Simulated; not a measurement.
# Pb2SeS: results and run times by method

The system is a crystal of composition Pb2SeS. A run at the G₀W₀@PBE level (4 atoms, 4×4×2 k mesh) took 2.3 min, on 2 threads of an Arm Neoverse V1. Every run below took under five minutes.

Cell: 4 atoms, space group P4/mmm, edges of 4.271, 4.271 and 6.060 Å, angles of 90°, 27.64 Å³ per atom. Single points, computed with an electronic-structure code. Settings: no spin polarisation.

| Method | Basis | k mesh | Gap (eV) | Pressure (GPa) | Wall time | Hardware | Notes |
| --- | --- | --- | --- | --- | --- | --- | --- |
| PBE | PAW, 420 eV | 4×4×4 | 0.23 | 2.0 | 2.0 s | 4 threads, Arm Neoverse N1 | also forces and stress |
| r²SCAN | PAW, 500 eV | 6×6×4 | 0.48 | 1.0 | 9.8 s | 2 threads, Arm Neoverse V1 | also forces, stress, bands on a path and fields on a grid |
| HF | PAW, 420 eV | 4×4×4 | 5.00 | 7.5 | 2.3 min | 2 threads, Arm Neoverse V1 | also forces, stress and bands on a path |
| HSE06 | PAW, 420 eV | 4×4×4 | 0.64 | 0.9 | 2.0 min | 2 threads, Arm Neoverse V1 | also forces, stress and bands on a path |
| PBE0 | PAW, 420 eV | 4×4×4 | 1.23 | 0.9 | 2.0 min | 2 threads, Arm Neoverse V1 | also forces, stress, bands on a path and fields on a grid |
| G₀W₀@PBE | PAW, 420 eV | 4×4×2 | 0.34 | – | 2.3 min | 2 threads, Arm Neoverse V1 | 329 empty bands; screening to 120 eV; contour deformation |

On like hardware and at like settings, HSE06 took about 0.85 times as long as HF. A ratio under one can come from fewer iterations or a quieter host. No ratio to HF is drawn for PBE0 or G₀W₀@PBE, since the runs differ in settings. The gap is 0.41 eV wider with HSE06 than with PBE. The 0.34 eV of G₀W₀@PBE is a quasiparticle gap; its starting point has 0.20 eV.

Starting cell: 4 atoms, space group P4/mmm, edges of 4.321, 4.321 and 6.136 Å, angles of 90°, 28.64 Å³ per atom. Relaxation of cell and atoms, run with an electronic-structure code. Settings: plane waves to 500 eV with PAW; a 6×6×4 k mesh; no spin polarisation. r²SCAN took 29 s on 2 threads of an Intel Xeon Platinum 8259CL (Cascade Lake). Result: relaxed volume 28.13 Å³/atom, gap 0.55 eV.

The G₀W₀@PBE run was launched with `dft run input.yaml --threads 2 --pin off --max-ram 2211MiB --backend cpu --events-out ev --progress --plain --runs-dir out`.

Times are wall-clock times, each measured once on a shared host, where other jobs can slow it. The times of the program are those of a development build of December 2026. Gaps are read on the k mesh, which can miss the band edges. Results belong to these settings; their convergence is not shown here.
